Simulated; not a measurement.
The cost of calculations on ScO2

ScO2 has 3 atoms, and is taken here with a charge of +1 and with spin multiplicity 3, which need not be its ground state. A run at the PBE0-D4/def2-SVP level (59 basis functions) took 29 s, on 2 threads of an Intel Xeon at 2.5 GHz (Skylake/Cascade Lake). Every run below took under five minutes.

Neighbour distances: Sc–O 1.85 Å. Single points, run with an electronic-structure code. Settings: unrestricted. Hardware for each run: 2 threads of an Intel Xeon at 2.5 GHz (Skylake/Cascade Lake).

Method     Basis                    Energy (hartree)  Wall time  Notes
LDA        def2-TZVPP               −907.84880        37 s
PBE-D4     def2-TZVPP               −910.50008        61 s
r²SCAN-D4  def2-TZVPP               −910.77033        1.7 min
B3LYP-D4   def2-TZVPP               −910.88083        45 s
PBE0-D4    def2-SVP (59 functions)  −910.23194        29 s
ωB97M-V    def2-TZVPP               −910.77652        1.9 min
B2PLYP     def2-TZVPP               −910.60807        75 s       7 frozen orbitals

No ratio to PBE-D4/def2-TZVPP is drawn for the higher levels, because of different settings or searches for a lower state.

The PBE0-D4/def2-SVP run was launched with:
    dft run input.yaml --threads 2 --pin off --max-ram 5120MiB --backend cpu --events-out ev --progress --plain --runs-dir out

Times are wall-clock times, each measured once on a host shared with other jobs, which makes it rough. The times of the program are those of a development build of December 2026. Unless noted, its times include a search for a lower state from other starts. The results hold for the settings shown, and need not be converged.
